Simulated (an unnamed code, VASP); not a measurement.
# BaO at 3 levels of theory: results, times and hardware

The system is a periodic cell of composition BaO. A run at the HSE06 level (4 atoms, 5×5×4 k mesh) took 2.6 h in VASP, with 1 MPI rank on an Intel Xeon Platinum 8488C (Sapphire Rapids).

Cell: 4 atoms, edges of 3.946, 3.946 and 5.635 Å, angles of 90°, 21.94 Å³ per atom. Single points with forces, stress and bands on a path, run with VASP 6.6.1. Settings: plane waves to 520 eV with PAW (Ba_sv, O); no spin polarisation. Each run used 1 MPI rank on an Intel Xeon Platinum 8488C (Sapphire Rapids).

| Method | k mesh | Gap (eV) | Pressure (GPa) | Wall time | Notes |
| --- | --- | --- | --- | --- | --- |
| HSE06 | 5×5×4 | 3.43 | −1.1 | 2.6 h | PRECFOCK = Fast |
| PBE0 | 5×5×3 | 4.14 | −1.1 | 97 min | PRECFOCK = Fast |

No cost ratio is given, since the runs differ in settings. The times of HSE06 and PBE0 include a first step with PBE, which took 53 s and 21 s.

Starting cell: 4 atoms, space group I4/mmm, edges of 6.436 Å, angles of 145.1°, 145.1° and 50.2°, 21.73 Å³ per atom. Relaxation of cell and atoms, computed with the unnamed code. Settings: plane waves to 420 eV with PAW; an 8×8×8 k mesh; no spin polarisation; PBEsol. Result: relaxed volume 28.67 Å³/atom, gap 1.25 eV.

Each step of the HSE06 run was launched with `mpirun -np 1 vasp_std > vasp.out`.

Times are wall-clock times, each measured once on a host shared with other jobs, which makes it rough. The unnamed code was a development build of December 2026. Gaps are read on the k mesh, which can miss the band edges. Results belong to these settings; their convergence is not shown here.
